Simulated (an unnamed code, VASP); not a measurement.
# What PBE and G₀W₀@PBE cost for LiH

The system is a crystal of composition LiH. A run at the G₀W₀@PBE level (2 atoms, 6×6×6 k mesh) needed 9.1 s in the unnamed code, on 2 threads of an Arm Neoverse V2.

Cell: 2 atoms, space group Pm-3m, edges of 2.502 Å, angles of 90°, 7.83 Å³ per atom. Single points, run with the unnamed code. Settings: no spin polarisation.

| Method | Basis | k mesh | Gap (eV) | Pressure (GPa) | Correlation energy (eV/atom) | Wall time | Hardware | Notes |
| --- | --- | --- | --- | --- | --- | --- | --- | --- |
| PBE | PAW, 420 eV | 10×10×10 | 0.71 | 0.2 | – | 0.47 s | 2 threads, Arm Neoverse V1 | also forces, stress and bands on a path |
| r²SCAN | PAW, 500 eV | 8×8×8 | 1.12 | 0.0 | – | 0.57 s | 2 threads, Arm Neoverse V1 | also forces and stress |
| HSE06 | PAW, 420 eV | 6×6×6 | 1.41 | −0.2 | – | 5.7 s | 4 threads, Arm Neoverse N1 | also forces, stress and bands on a path |
| RPA@PBE | norm-conserving potentials, 1034 eV | 6×6×6 | – | – | −2.282 | 46 s | 1 × NVIDIA H100 + 2 threads, AMD EPYC 7R13 (Zen 3) | response to 480 eV, extrapolated; also fields on a grid |
| G₀W₀@HSE06 | PAW, 420 eV | 6×6×6 | 2.57 | – | – | 10 s | 2 threads, Arm Neoverse V2 | 58 empty bands; screening to 140 eV; contour deformation |
| G₀W₀@LDA | PAW, 420 eV | 6×6×6 | 1.98 | – | – | 3.1 s | 2 threads, Arm Neoverse V2 | 58 empty bands; screening to 140 eV; contour deformation |
| G₀W₀@PBE | PAW, 420 eV | 6×6×6 | 2.23 | – | – | 9.1 s | 2 threads, Arm Neoverse V2 | 108 empty bands; screening to 210 eV; contour deformation |

No ratio to PBE is drawn for the higher levels, since the runs differ in hardware or settings. The 2.57 eV of G₀W₀@HSE06 is a quasiparticle gap; its starting point has 1.41 eV.

The cell is the same as above. Single points, computed with VASP 6.6.1. Settings: a 6×6×6 k mesh; no spin polarisation.

| Method | Basis | Gap (eV) | Notes |
| --- | --- | --- | --- |
| PBE | PAW (H, Li_sv), 520 eV | 0.72 |  |
| r²SCAN | PAW (H, Li_sv), 520 eV | 1.29 |  |
| HSE06 | PAW (H, Li_sv), 520 eV | 1.43 |  |
| G₀W₀@PBE | PAW (H_GW, Li_GW), 500 eV | 2.26 | 167 bands; screening to 200 eV; PRECFOCK = Fast |

The gap is 0.71 eV wider with HSE06 than with PBE. The 2.26 eV of G₀W₀@PBE is a quasiparticle gap; its starting point has 0.67 eV.

The starting cell is the same as above. Relaxation of cell and atoms, run with VASP 6.6.1. Settings: plane waves to 600 eV with PAW (H, Li_sv); a 6×6×6 k mesh; no spin polarisation. HSE06 result: relaxed volume 7.76 Å³/atom, gap 1.43 eV.

Starting cell: 2 atoms, space group Pm-3m, edges of 2.506 Å, angles of 90°, 7.87 Å³ per atom. Relaxations of cell and atoms, run with VASP 6.6.1. Settings: plane waves to 600 eV with PAW (H, Li_sv); a 10×10×10 k mesh; no spin polarisation. Hardware for each run: 1 MPI rank on an AMD EPYC 7R43 (Zen 3).

| Method | Relaxed volume (Å³/atom) | Gap (eV) |
| --- | --- | --- |
| LDA | 7.29 | 0.35 |
| r²SCAN | 7.76 | 1.30 |

The cell relaxes to 7.76 Å³ per atom with r²SCAN, against 7.29 with LDA.

The G₀W₀@PBE (unnamed code) run was launched with `dft run input.yaml --threads 2 --pin off --max-ram 3686MiB --backend cpu --events-out ev --progress --plain --runs-dir out`.

Times are wall-clock times, each measured once on a host shared with other jobs, which makes it rough. Other jobs may have used the GPU too. The unnamed code was a development build of December 2026, and later builds may differ in speed. Gaps are read on the k mesh, which can miss the band edges. The results hold for the settings shown, and need not be converged.
